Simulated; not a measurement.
# How long does CCSD(T) take for C2H5Si?

C2H5Si (SMILES [CH-]=[SiH]C) has 8 atoms, and is taken here with a charge of −1 and with spin multiplicity 1. A run at the CCSD(T)/def2-TZVPPD level (207 basis functions) needed 54 s, on 2 threads of an Arm Neoverse V2. Every run below took under a minute.

Neighbour distances: Si–C 1.70 to 1.90 Å, Si–H 1.53 Å, C–H 1.09 to 1.10 Å. Single points, computed with an electronic-structure code. Settings: def2-TZVPPD (207 functions). Hardware for each run: 2 threads of an Arm Neoverse V2.

| Method | Energy (hartree) | Correlation energy (hartree) | HOMO–LUMO gap (eV) | Wall time | Notes |
| --- | --- | --- | --- | --- | --- |
| PBE-D4 | −368.41364 | – | – | 2.3 s |  |
| r²SCAN-D4 | −368.59070 | – | – | 4.5 s |  |
| B3LYP-D4 | −368.70627 | – | – | 3.5 s |  |
| PBE0-D4 | −368.44544 | – | 3.89 | 3.0 s |  |
| ωB97M-V | −368.59487 | – | – | 10 s |  |
| CCSD(T) | −368.04444 | −0.55064 | – | 54 s | 7 frozen orbitals |

With matching settings and hardware, r²SCAN-D4 took about 2.0 times as long as PBE-D4, ωB97M-V about 4.4 times and CCSD(T) about 24 times. The highest filled level lies above zero in at least one run, where the extra charge is then held only by the finite basis.

The CCSD(T) run was launched with `dft run in.yaml --threads 2 --pin off --events-out ev --progress --plain --max-ram 4352MiB`.

Each time is the wall time of a single run on a host shared with other jobs, which makes it rough. The program was a development build of December 2026, and later builds may differ in speed. Unless noted, its times include a search for a lower state from other starts. The results hold for the settings shown, and need not be converged.
